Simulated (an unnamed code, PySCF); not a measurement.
Timings for C3H5FN2Si: BP86, CCSD(T) and more

C3H5FN2Si (SMILES Fc1cncn1[SiH3]) has 12 atoms, and is taken here as neutral and with spin multiplicity 1.

Neighbour distances include: Si–N 1.78 Å, C–F 1.32 Å, C–N 1.30 to 1.38 Å, C–C 1.36 Å. NMR calculations, computed with PySCF 2.14.0 (with in-house routines). Settings: pcSseg-1 (151 functions); density fitting. Each one ran with 1 thread of an Arm Neoverse V2.

Method   Mean C shielding (ppm)  Mean H shielding (ppm)  HOMO–LUMO gap (eV)  Wall time
BP86     46.0                    25.64                   4.80                16 s
KT2      56.4                    25.58                   4.60                19 s
B3LYP    42.4                    25.81                   6.29                11 s
WP04     34.9                    26.37                   5.95                12 s
ωB97X-D  47.4                    25.75                   10.35               15 s

On like hardware and at like settings, B3LYP took about 0.69 times as long as BP86. A ratio under one can come from fewer iterations or a quieter host.

Another geometry was used too. Neighbour distances include: Si–N 1.80 Å, C–F 1.33 Å, C–N 1.32 to 1.40 Å, C–C 1.38 Å. Single points, computed with the unnamed code. Hardware for each run: 2 threads of an Intel Xeon Platinum 8259CL (Cascade Lake).

Method   Basis                       Energy (hartree)  Correlation energy (hartree)  Notes
MP2      def2-TZVPP (298 functions)  −615.15477        −1.24150                      11 frozen orbitals
CCSD(T)  def2-SVP (127 functions)    −614.50386        −1.07210                      11 frozen orbitals

Another geometry was used too. Neighbour distances include: Si–N 1.76 Å, C–F 1.34 Å, C–N 1.30 to 1.37 Å, C–C 1.36 Å. Single point, run with the unnamed code. Settings: def2-SVP (127 functions); no search from other starts; r²SCAN-D4 on 2 threads of an Intel Xeon Platinum 8259CL (Cascade Lake). Result: energy −615.62801 hartree, HOMO–LUMO gap 5.36 eV.

The CCSD(T)/def2-SVP run was launched with:
    dft run input.yaml --threads 2 --pin off --max-ram 5220MiB --events-out events.jsonl --progress --plain --runs-dir runs

Each time is the wall time of a single run on a shared host, where other jobs can slow it. The unnamed code was a development build of December 2026. Results belong to these settings; their convergence is not shown here.
